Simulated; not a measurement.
# C3H12B2: results and run times by method

C3H12B2 has 17 atoms, and is taken here as neutral and with spin multiplicity 3, which need not be its ground state. A run at the PBE0-D4/def2-TZVP level (227 basis functions) took 8.5 s, on 4 threads of an Arm Neoverse V1. Every run below took under a minute.

Neighbour distances: B–C 1.58 to 1.59 Å, B–B 1.82 Å, C–H 1.10 Å, B–H 1.21 to 1.35 Å. Single points, computed with an electronic-structure code. Settings: def2-TZVP (227 functions); unrestricted; no search from other starts. Hardware for each run: 4 threads of an Arm Neoverse V1.

| Method | Energy (hartree) | Wall time | Notes |
| --- | --- | --- | --- |
| PBE-D4 | −170.82839 | 4.9 s | started from an earlier run |
| r²SCAN-D4 | −170.97016 | 10 s | started from an earlier run |
| PBE0-D4 | −170.85227 | 8.5 s |  |

No ratio to PBE-D4 is drawn for r²SCAN-D4 or PBE0-D4, because of different settings or a start from an earlier run.

The PBE0-D4 run was launched with `dft run in.yaml --threads 4 --pin off --events-out ev --progress --plain --max-ram 4787MiB`.

Each time is the wall time of a single run on a host shared with other jobs, which makes it rough. The times of the program are those of a development build of December 2026. Results belong to these settings; their convergence is not shown here.
